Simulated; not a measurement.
# AlSiH4OF3 at 2 levels of theory: results, times and hardware

AlSiH4OF3 (SMILES [F][AlH2-][OH+][SiH](F)F) has 10 atoms, and is taken here as neutral and with spin multiplicity 1. A run at the r²SCAN-D4/def2-SVP level (112 basis functions) finished in 1.1 s, on 2 threads of an Intel Xeon 6975P-C (Granite Rapids).

Neighbour distances include: Si–F 1.58 to 1.59 Å, Al–F 1.66 Å, Si–O 1.64 Å, Al–O 1.96 Å. Single points, computed with an electronic-structure code. Hardware for each run: 2 threads of an Intel Xeon 6975P-C (Granite Rapids).
- r²SCAN-D4 (def2-SVP, 112 functions; no search from other starts): 1.1 s; energy −908.64423 hartree, HOMO–LUMO gap 6.18 eV
- HF (STO-3G, 42 functions): 0.14 s; energy −895.03178 hartree

No cost ratio is given, since the runs differ in settings.

The r²SCAN-D4/def2-SVP run was launched with `dft run input.yaml --threads 2 --pin off --max-ram 5220MiB --events-out events.jsonl --progress --plain --runs-dir runs`.

Times are wall-clock times, each measured once on a host shared with other jobs, which makes it rough. The times of the program are those of a development build of December 2026. Unless noted, its times include a search for a lower state from other starts. The results hold for the settings shown, and need not be converged.
